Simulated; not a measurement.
# The cost of calculations on C2H6N

C2H6N has 9 atoms, and is taken here with a charge of +1 and with spin multiplicity 1. A run at the CCSD(T)/def2-TZVPP level (177 basis functions) needed 27 s, on 2 threads of an Arm Neoverse V1.

Neighbour distances: C–N 1.13 Å, N–H 1.01 Å, C–H 1.09 to 1.10 Å. No bond of normal length joins CH4 and CH2N, which come within 1.90 Å. Single points, computed with an electronic-structure code. Settings: def2-TZVPP (177 functions). Each run used 2 threads of an Arm Neoverse V1.
- PBE-D4: 1.3 s; energy −134.10358 hartree
- r²SCAN-D4: 2.4 s; energy −134.19612 hartree
- B3LYP-D4: 1.7 s; energy −134.29583 hartree
- PBE0-D4: 1.7 s; energy −134.11472 hartree, HOMO–LUMO gap 7.79 eV
- ωB97M-V: 4.8 s; energy −134.21159 hartree
- CCSD(T) (3 frozen orbitals): 27 s; energy −134.00515 hartree, correlation energy −0.58816 hartree

On like hardware and at like settings, r²SCAN-D4 took about 1.9 times as long as PBE-D4, ωB97M-V about 3.7 times and CCSD(T) about 20 times.

The CCSD(T) run was launched with `dft run in.yaml --threads 2 --pin off --events-out ev --progress --plain --max-ram 4352MiB`.

Each time is the wall time of a single run on a host shared with other jobs, which makes it rough. The times of the program are those of a development build of December 2026. Unless noted, its times include a search for a lower state from other starts. The results hold for the settings shown, and need not be converged.
